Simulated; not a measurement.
How long does CCSD(T) take for CH7AlGeS?

CH7AlGeS (SMILES [CH3][AlH][S][GeH3]) has 11 atoms, and is taken here as neutral and with spin multiplicity 1. A run at the CCSD(T)/def2-TZVPP level (261 basis functions) needed 3.0 min, on 4 threads of an Arm Neoverse V2. Every run below took under five minutes.

Neighbour distances include: Ge–S 2.22 Å, Al–S 2.18 Å, Al–C 1.95 Å, Ge–H 1.53 to 1.54 Å. Single points, computed with an electronic-structure code. Each one ran with 4 threads of an Arm Neoverse V2.

Method     Basis                       Energy (hartree)  Correlation energy (hartree)  HOMO–LUMO gap (eV)  Dipole (D)  Wall time  Notes
PBE-D4     def2-TZVPP (261 functions)  −2759.35303       –                             4.56                1.76        2.7 s      also forces
r²SCAN-D4  def2-TZVPP (261 functions)  −2759.95170       –                             5.14                1.83        6.0 s      also forces
PBE0-D4    def2-TZVPP (261 functions)  −2759.47697       –                             6.46                –           3.8 s
ωB97M-V    def2-TZVPP (261 functions)  −2759.84539       –                             10.21               1.80        14 s       also forces
ωB97X-V    def2-TZVPP (261 functions)  −2759.73816       –                             10.64               –           9.5 s
B2PLYP     def2-TZVPP (261 functions)  −2759.38127       –                             –                   –           6.5 s      20 frozen orbitals
MP2        def2-QZVPP (496 functions)  −2757.91897       −0.99501                      –                   –           26 s       20 frozen orbitals
CCSD(T)    def2-TZVPP (261 functions)  −2757.64002       −0.77829                      –                   –           3.0 min    20 frozen orbitals

With matching settings and hardware, r²SCAN-D4/def2-TZVPP took about 2.3 times as long as PBE-D4/def2-TZVPP, and ωB97M-V/def2-TZVPP about 5.3 times. No ratio to PBE-D4/def2-TZVPP is drawn for the other higher levels, since the runs differ in settings.

The CCSD(T)/def2-TZVPP run was launched with:
    dft run in.yaml --threads 4 --pin off --events-out ev --progress --plain --max-ram 10444MiB

Each time is the wall time of a single run on a host shared with other jobs, which makes it rough. The program was a development build of December 2026, and later builds may differ in speed. Unless noted, its times include a search for a lower state from other starts. Results belong to these settings; their convergence is not shown here.
